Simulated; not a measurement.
# What HF and r²SCAN cost for CH3Al2FGe

CH3Al2FGe has 8 atoms, and is taken here as neutral and with spin multiplicity 1. A run at the r²SCAN-D4/def2-SVP level (111 basis functions) took 2.1 s, on 2 threads of an Arm Neoverse V2. Every run below took under ten seconds.

Neighbour distances include: Al–Ge 2.54 Å, Ge–C 1.85 Å, Al–Al 2.62 Å, Al–F 1.66 Å. Single points, computed with an electronic-structure code. Hardware for each run: 2 threads of an Arm Neoverse V2.

| Method | Basis | Energy (hartree) | Wall time | Notes |
| --- | --- | --- | --- | --- |
| r²SCAN-D4 | def2-SVP (111 functions) | −2700.97254 | 2.1 s | no search from other starts |
| HF | STO-3G (49 functions) | −2666.88259 | 0.28 s |  |

No cost ratio is given, since the runs differ in settings.

The r²SCAN-D4/def2-SVP run was launched with `dft run input.yaml --threads 2 --pin off --max-ram 4350MiB --events-out events.jsonl --progress --plain --runs-dir runs`.

Each time is the wall time of a single run on a shared host, where other jobs can slow it. The times of the program are those of a development build of December 2026. Unless noted, its times include a search for a lower state from other starts. Results belong to these settings; their convergence is not shown here.
